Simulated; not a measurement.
Timings for C2H4Li: r²SCAN, PBE0 and more

C2H4Li (SMILES [Li][CH2][CH2]) has 7 atoms, and is taken here as neutral and with spin multiplicity 2. A geometry optimisation at the PBE0-D4/def2-TZVP level (100 basis functions) finished in 28 s, on 2 threads of an Arm Neoverse V2. Every run below took under a minute.

Neighbour distances: C–C 1.37 Å, Li–C 2.14 Å, C–H 1.08 Å. Single points, computed with an electronic-structure code. Settings: unrestricted. Hardware for each run: 2 threads of an Arm Neoverse V2.

Method     Basis                    Energy (hartree)  Wall time  Notes
r²SCAN-D4  def2-SVP (57 functions)  −85.94289         1.2 s      no search from other starts
HF         STO-3G (19 functions)    −84.40004         0.10 s

No cost ratio is given, since the runs differ in settings. ⟨S²⟩ of the unrestricted determinant reaches 1.04, against 0.75 for a pure spin state.

Neighbour distances at the start: C–C 1.37 Å, Li–C 2.14 Å, C–H 1.08 Å. Geometry optimisation, run with an electronic-structure code. Settings: def2-TZVP (100 functions); unrestricted. PBE0-D4 took 28 s on 2 threads of an Arm Neoverse V2. Result: energy −85.98543 hartree, dipole 2.88 D.

The PBE0-D4/def2-TZVP run was launched with:
    dft run in.yaml --threads 2 --pin off --events-out ev --progress --plain --max-ram 4352MiB

Times are wall-clock times, each measured once on a shared host, where other jobs can slow it. The program was a development build of December 2026, and later builds may differ in speed. Unless noted, its times include a search for a lower state from other starts. Results belong to these settings; their convergence is not shown here.
